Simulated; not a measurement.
What r²SCAN and CCSD(T) cost for GaHSO

GaHSO (SMILES [O-][Ga+][SH]) has 4 atoms, and is taken here as neutral and with spin multiplicity 1. A run at the CCSD(T)/def2-TZVPP level (135 basis functions) took 16 s, on 2 threads of an Arm Neoverse V1. Every run below took under a minute.

Neighbour distances: Ga–S 2.16 Å, Ga–O 1.64 Å, S–H 1.35 Å. Single points, run with an electronic-structure code. Each one ran with 2 threads of an Arm Neoverse V1.

Method   Basis                       Energy (hartree)  Correlation energy (hartree)  HOMO–LUMO gap (eV)  Dipole (D)  Wall time  Notes
PBE0     def2-TZVPD (149 functions)  −2398.45131       –                             5.65                4.58        3.3 s      also forces
CCSD(T)  def2-TZVPP (135 functions)  −2396.93884       −0.68265                      –                   –           16 s       15 frozen orbitals

No cost ratio is given, since the runs differ in settings.

Another geometry was used too. Neighbour distances: Ga–S 2.23 Å, Ga–O 1.62 Å, S–H 1.33 Å. Single point, computed with an electronic-structure code. Settings: def2-SVP (69 functions); no search from other starts. r²SCAN-D4 took 0.97 s on 2 threads of an Arm Neoverse V1. Result: energy −2398.37353 hartree.

The CCSD(T)/def2-TZVPP run was launched with:
    dft run input.yaml --threads 2 --pin off --max-ram 4350MiB --events-out events.jsonl --progress --plain --runs-dir runs

Each time is the wall time of a single run on a host shared with other jobs, which makes it rough. The times of the program are those of a development build of December 2026. Unless noted, its times include a search for a lower state from other starts. Results belong to these settings; their convergence is not shown here.
